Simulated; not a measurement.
# The cost of calculations on C2H4Cl2O

C2H4Cl2O (SMILES COC(Cl)Cl) has 9 atoms, and is taken here as neutral and with spin multiplicity 3, which need not be its ground state. A run at the B2PLYP/6-31++G** level (122 basis functions) took 20 s, on 4 threads of an Arm Neoverse V2. Every run below took under a minute.

Neighbour distances: C–Cl 1.76 to 1.81 Å, C–O 1.35 to 1.42 Å, C–H 1.09 to 1.10 Å. Single points with forces, run with an electronic-structure code. Settings: unrestricted. Each one ran with 4 threads of an Arm Neoverse V2.
- ωB97X (def2-TZVPD, 242 functions; no search from other starts): 17 s; energy −1074.03103 hartree, dipole 2.75 D
- B2PLYP (6-31++G**, 122 functions; 13 frozen orbitals; density fitting): 20 s; energy −1073.50658 hartree

No cost ratio is given, since the runs differ in settings.

The B2PLYP/6-31++G** run was launched with `dft run in.yaml --threads 4 --pin off --events-out ev --progress --plain --max-ram 10444MiB`.

Each time is the wall time of a single run on a host shared with other jobs, which makes it rough. The program was a development build of December 2026, and later builds may differ in speed. Unless noted, its times include a search for a lower state from other starts. Results belong to these settings; their convergence is not shown here.
